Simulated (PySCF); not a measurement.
# C6H13Si: results and run times by method

C6H13Si (SMILES [CH2-]C=C[Si](C)(C)C) has 20 atoms, and is taken here with a charge of −1 and with spin multiplicity 1. A TDDFT calculation at the PBE0/def2-SVPD level (248 basis functions) needed 31 s in PySCF, on 1 thread of an Arm Neoverse V2. Every run below took under a minute.

Neighbour distances: Si–C 1.81 to 1.91 Å, C–C 1.38 to 1.42 Å, C–H 1.09 to 1.11 Å. TDDFT calculation with polarisability, computed with PySCF 2.14.0 (with in-house routines). Settings: def2-SVPD (248 functions); density fitting. PBE0 (6 singlets) took 31 s on 1 thread of an Arm Neoverse V2. Result: lowest singlet excitation 2.56 eV, HOMO–LUMO gap 3.38 eV.

The geometry is the same as above. Single point, computed with PySCF 2.14.0 (with in-house routines). Settings: ma-def2-TZVP (329 functions); density fitting; continuum solvent, tetrahydrofuran. ωB97X-D3(BJ) took 31 s on 1 thread of an Arm Neoverse V2. Result: energy −526.30454 hartree, HOMO–LUMO gap 6.77 eV.

Each time is the wall time of a single run on a shared host, where other jobs can slow it. The results hold for the settings shown, and need not be converged.
